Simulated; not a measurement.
# How long does PBE0 take for Ga4N4H14?

Ga4N4H14 has 22 atoms, and is taken here with a charge of +1 and with spin multiplicity 2. A run at the PBE0-D4/def2-TZVP level (400 basis functions) needed 8.5 s, on one NVIDIA H100 GPU and 2 threads of an AMD EPYC 7R13 (Zen 3).

Neighbour distances: Ga–N 1.96 to 2.05 Å, Ga–H 1.56 to 1.58 Å, N–H 1.02 to 1.03 Å. Single points, run with an electronic-structure code. Settings: def2-TZVP (400 functions); unrestricted; no search from other starts. Each one ran with one NVIDIA H100 GPU and 2 threads of an AMD EPYC 7R13 (Zen 3).

| Method | Energy (hartree) | Wall time | Notes |
| --- | --- | --- | --- |
| PBE-D4 | −7925.39133 | 7.0 s | started from an earlier run |
| PBE0-D4 | −7925.55540 | 8.5 s |  |
| r²SCAN0-D4 | −7926.52258 | 9.5 s | started from an earlier run |

No ratio to PBE-D4 is drawn for PBE0-D4 or r²SCAN0-D4, because of different settings or a start from an earlier run.

The PBE0-D4 run was launched with `dft run in.yaml --threads 2 --pin off --events-out ev --progress --plain --max-ram 22528MiB --backend cuda --devices 0, --max-vram 18GiB`.

Each time is the wall time of a single run on a shared host, where other jobs can slow it. Other jobs may have used the GPU too. The times of the program are those of a development build of December 2026. Results belong to these settings; their convergence is not shown here.
